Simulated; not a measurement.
RbMgBiN2 at 2 levels of theory: results, times and hardware

The system is a crystal of composition RbMgBiN2. A run at the r²SCAN level (10 atoms, 8×8×6 k mesh) finished in 50 s, on 1 thread of an AMD EPYC 9R45 (Zen 5). Every run below took under five minutes.

Cell: 10 atoms, space group Cmcm, edges of 6.527, 6.527 and 6.009 Å, angles of 90°, 90° and 125.1°, 20.95 Å³ per atom. Single points with forces and stress, run with an electronic-structure code. Settings: an 8×8×6 k mesh; no spin polarisation. Each run used 1 thread of an AMD EPYC 9R45 (Zen 5).

Method  Basis        Gap (eV)  Pressure (GPa)  Largest force (eV/Å)  Wall time  Notes
PBE     PAW, 420 eV  0.46      0.0             0.008                 2.7 min    also bands on a path, DOS, Bader charges, populations and fields on a grid
r²SCAN  PAW, 500 eV  0.79      −2.2            0.283                 50 s

No cost ratio is given, since the runs differ in settings.

The r²SCAN run was launched with:
    dft run input.yaml --threads 1 --pin off --max-ram 2560MiB --backend cpu --events-out ev --progress --plain --runs-dir out

Times are wall-clock times, each measured once on a shared host, where other jobs can slow it. The times of the program are those of a development build of December 2026. Gaps are read on the k mesh, which can miss the band edges. Results belong to these settings; their convergence is not shown here.
